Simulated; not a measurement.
# The cost of calculations on CH3BClISi

CH3BClISi (SMILES ClBC=[SiH]I) has 8 atoms, and is taken here as neutral and with spin multiplicity 1. A run at the CCSD(T)/def2-SVP level (105 basis functions) needed 21 s, on 2 threads of an Arm Neoverse N1. Every run below took under a minute.

Neighbour distances include: Si–I 2.43 Å, B–Cl 1.78 Å, Si–C 1.72 Å, B–C 1.51 Å. Single points, computed with an electronic-structure code. Settings: core potential. Each one ran with 2 threads of an Arm Neoverse N1.
- PBE0 (def2-TZVPD, 249 functions; also forces): 23 s; energy −1111.90822 hartree, HOMO–LUMO gap 4.88 eV, dipole 3.59 D
- MP2 (def2-TZVPP, 238 functions; 16 frozen orbitals): 15 s; energy −1110.53984 hartree, correlation energy −1.05834 hartree
- CCSD(T) (def2-SVP, 105 functions; 16 frozen orbitals): 21 s; energy −1109.76577 hartree, correlation energy −0.62443 hartree

No ratio to PBE0/def2-TZVPD is drawn for MP2/def2-TZVPP or CCSD(T)/def2-SVP, since the runs differ in settings.

Another geometry was used too. Neighbour distances include: Si–I 2.45 Å, B–Cl 1.73 Å, Si–C 1.78 Å, B–C 1.50 Å. Single point, run with an electronic-structure code. Settings: def2-SVP (105 functions); no search from other starts; core potential. r²SCAN-D4 took 4.2 s on 2 threads of an Arm Neoverse N1. Result: energy −1111.92663 hartree.

The CCSD(T)/def2-SVP run was launched with `dft run input.yaml --threads 2 --pin off --max-ram 4350MiB --events-out events.jsonl --progress --plain --runs-dir runs`.

Each time is the wall time of a single run on a host shared with other jobs, which makes it rough. The times of the program are those of a development build of December 2026. Unless noted, its times include a search for a lower state from other starts. The results hold for the settings shown, and need not be converged.
